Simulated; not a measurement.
# CuP2H6 at 3 levels of theory: results, times and hardware

CuP2H6 has 9 atoms, and is taken here with a charge of +2 and with spin multiplicity 2. A run at the PBE0-D4/def2-TZVP level (155 basis functions) took 4.5 s, on 4 threads of an Arm Neoverse V1, building on an earlier run. Every run below took under ten seconds.

Neighbour distances: Cu–P 2.24 Å, P–H 1.43 Å. Single points, computed with an electronic-structure code. Settings: def2-TZVP (155 functions); unrestricted; no search from other starts; started from an earlier run. Each one ran with 4 threads of an Arm Neoverse V1.
- PBE-D4: 2.6 s; energy −2325.55754 hartree
- r²SCAN-D4: 6.0 s; energy −2326.06085 hartree
- PBE0-D4: 4.5 s; energy −2325.62297 hartree

No ratio to PBE-D4 is drawn for r²SCAN-D4 or PBE0-D4, because of a start from an earlier run.

The PBE0-D4 run was launched with `dft run in.yaml --threads 4 --pin off --events-out ev --progress --plain --max-ram 3916MiB`.

Times are wall-clock times, each measured once on a host shared with other jobs, which makes it rough. The program was a development build of December 2026, and later builds may differ in speed. The results hold for the settings shown, and need not be converged.
